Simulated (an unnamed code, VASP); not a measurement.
# The cost of calculations on Cd8Zn8Se8S8

The system is an interface cell of composition Cd8Zn8Se8S8. A run at the HSE06 level (32 atoms, 4×3×1 k mesh) took 59 s in the unnamed code, on one NVIDIA H100 GPU and 4 threads of an AMD EPYC 7R13 (Zen 3).

Cell: 32 atoms, edges of 4.119, 5.824 and 31.996 Å, angles of 90°. Single points with forces, populations and analysis of states, run with the unnamed code. Settings: a 4×3×1 k mesh; no spin polarisation. Each one ran with one NVIDIA H100 GPU and 4 threads of an AMD EPYC 7R13 (Zen 3).
- r²SCAN (plane waves to 500 eV with PAW): 5.9 s; gap 1.49 eV, largest force 0.047 eV/Å
- HSE06 (plane waves to 420 eV with PAW): 59 s; gap 2.03 eV, largest force 0.061 eV/Å

No ratio is drawn from the two times, since the runs differ in settings.

Another structure of this composition: 32 atoms, edges of 4.191, 5.927 and 32.625 Å, angles of 90°. Single point with forces and stress, run with VASP 6.6.1. Settings: plane waves to 400 eV with PAW (Cd, S, Se, Zn); a 6×4×1 k mesh; no spin polarisation. PBE result: gap 0.89 eV, largest force 0.015 eV/Å.

The HSE06 run was launched with `dft run in.yaml --threads 4 --pin off --max-ram 42750MiB --runs-dir r --events-out ev --progress --plain --backend cuda --devices 0, --max-vram 37GiB`.

Times are wall-clock times, each measured once on a host shared with other jobs, which makes it rough. Other jobs may have used the GPU too. The times of the unnamed code are those of a development build of December 2026. Gaps lie between the cell's highest filled and lowest empty level on the k mesh. The results hold for the settings shown, and need not be converged.
